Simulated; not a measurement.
# What r²SCAN and CCSD(T) cost for C3H8AlNO

C3H8AlNO (SMILES C[O+]1CN=[CH][AlH2-]1) has 14 atoms, and is taken here as neutral and with spin multiplicity 1. A run at the CCSD(T)/def2-SVP level (128 basis functions) took 19 s, on 2 threads of an Intel Xeon Platinum 8259CL (Cascade Lake). Every run below took under a minute.

Neighbour distances include: Al–O 1.96 Å, Al–C 2.01 Å, C–O 1.41 to 1.46 Å, C–N 1.28 to 1.41 Å. Single points, computed with an electronic-structure code. Each one ran with 2 threads of an Intel Xeon Platinum 8259CL (Cascade Lake).

| Method | Basis | Energy (hartree) | Correlation energy (hartree) | Wall time | Notes |
| --- | --- | --- | --- | --- | --- |
| MP2 | def2-TZVPP (309 functions) | −490.58963 | −1.01934 | 12 s | 10 frozen orbitals |
| CCSD(T) | def2-SVP (128 functions) | −490.11338 | −0.91030 | 19 s | 10 frozen orbitals |

No ratio is drawn from the two times, since the runs differ in settings.

Another geometry was used too. Neighbour distances include: Al–O 1.87 Å, Al–C 2.04 Å, C–O 1.40 to 1.44 Å, C–N 1.28 to 1.41 Å. Single point, computed with an electronic-structure code. Settings: def2-SVP (128 functions); no search from other starts. r²SCAN-D4 took 2.9 s on 2 threads of an Intel Xeon Platinum 8259CL (Cascade Lake). Result: energy −491.07056 hartree.

The CCSD(T)/def2-SVP run was launched with `dft run input.yaml --threads 2 --pin off --max-ram 4350MiB --events-out events.jsonl --progress --plain --runs-dir runs`.

Each time is the wall time of a single run on a shared host, where other jobs can slow it. The times of the program are those of a development build of December 2026. Unless noted, its times include a search for a lower state from other starts. Results belong to these settings; their convergence is not shown here.
